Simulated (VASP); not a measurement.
How long does r²SCAN take for Zr2Te3O?

The system is a crystal of composition Zr2Te3O. A run at the r²SCAN level (6 atoms, 10×10×10 k mesh) needed 47 min in VASP, with 1 MPI rank on an Intel Xeon.

Cell: 6 atoms, space group I4/mmm, edges of 6.384 Å, angles of 125.1°, 125.1° and 81.3°, 27.94 Å³ per atom. Single points with forces and stress, run with VASP 6.6.1. Settings: a 10×10×10 k mesh; no spin polarisation.

Method  Basis                       Gap (eV)  Pressure (GPa)  Largest force (eV/Å)  Wall time  Hardware
PBE     PAW (O, Te, Zr_sv), 600 eV  none      0.1             0.051                 14 min     1 MPI rank, AMD EPYC (Zen 5)
r²SCAN  PAW (O, Te, Zr_sv), 660 eV  none      −0.5            0.109                 47 min     1 MPI rank, Intel Xeon

No ratio is drawn from the two times, since the runs differ in hardware and settings. The time of r²SCAN includes a first step with PBE, which took 12 min.

Each step of the r²SCAN run was launched with:
    mpirun -np 1 vasp_std > vasp.out

Each time is the wall time of a single run on a host shared with other jobs, which makes it rough. Results belong to these settings; their convergence is not shown here.
